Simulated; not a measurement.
# How long does PBE0 take for CH6FOSi?

CH6FOSi (SMILES C[SiH]([OH2+])F) has 10 atoms, and is taken here with a charge of +1 and with spin multiplicity 3, which need not be its ground state. A run at the PBE0/def2-TZVPD level (214 basis functions) finished in 58 s, on 1 thread of an Intel Xeon at 2.5 GHz (Skylake/Cascade Lake). Every run below took under a minute.

Neighbour distances include: Si–F 1.60 Å, Si–O 1.87 Å, Si–C 1.83 Å, Si–H 1.47 Å. Single point, run with an electronic-structure code. Settings: def2-TZVPD (214 functions); unrestricted. PBE0 took 58 s on 1 thread of an Intel Xeon at 2.5 GHz (Skylake/Cascade Lake). Result: energy −505.57877 hartree.

Another geometry was used too. Neighbour distances include: Si–F 1.59 Å, Si–O 1.91 Å, Si–C 1.87 Å, Si–H 1.44 Å. Single point, run with an electronic-structure code. Settings: def2-SVP (90 functions); unrestricted; no search from other starts. r²SCAN-D4 took 6.3 s on 1 thread of an Intel Xeon at 2.5 GHz (Skylake/Cascade Lake). Result: energy −505.42646 hartree.

The PBE0/def2-TZVPD run was launched with `dft run input.yaml --threads 1 --pin off --max-ram 2610MiB --events-out events.jsonl --progress --plain --runs-dir runs`.

Each time is the wall time of a single run on a shared host, where other jobs can slow it. The program was a development build of December 2026, and later builds may differ in speed. Unless noted, its times include a search for a lower state from other starts. Results belong to these settings; their convergence is not shown here.
